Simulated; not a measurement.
# Timings for NbIn31O48: PBE, HSE06 and more

The system is a supercell of composition NbIn31O48. A run at the HSE06 level (80 atoms, 1×1×1 k mesh) finished in 9.8 s, on one NVIDIA H100 GPU and 4 threads of an AMD EPYC 7R13 (Zen 3), building on an earlier run. Every run below took under ten seconds.

Cell: 80 atoms, edges of 10.289 Å, angles of 90°, 13.61 Å³ per atom. Single points with forces, run with an electronic-structure code. Settings: no spin polarisation. Each one ran with one NVIDIA H100 GPU and 4 threads of an AMD EPYC 7R13 (Zen 3).

| Method | Basis | k mesh | Gap (eV) | Largest force (eV/Å) | Wall time | Notes |
| --- | --- | --- | --- | --- | --- | --- |
| PBE | PAW (an earlier set), 420 eV | 2×2×2 shifted | 1.03 | 0.057 | 7.9 s | started from an earlier run; also populations and analysis of states |
| r²SCAN | PAW (an earlier set), 500 eV | 1×1×1 | 1.95 | 0.092 | 3.0 s |  |
| HSE06 | PAW (an earlier set), 420 eV | 1×1×1 | 2.24 | 0.335 | 9.8 s | started from an earlier run; also populations and analysis of states |

No ratio to PBE is drawn for r²SCAN or HSE06, since the runs differ in settings. At one k point in this cell, the results of HSE06 may be off.

Each time is the wall time of a single run on a shared host, where other jobs can slow it. Other jobs may have used the GPU too. The program was a development build of December 2026, and later builds may differ in speed. Gaps lie between the cell's highest filled and lowest empty level on the k mesh. The results hold for the settings shown, and need not be converged.
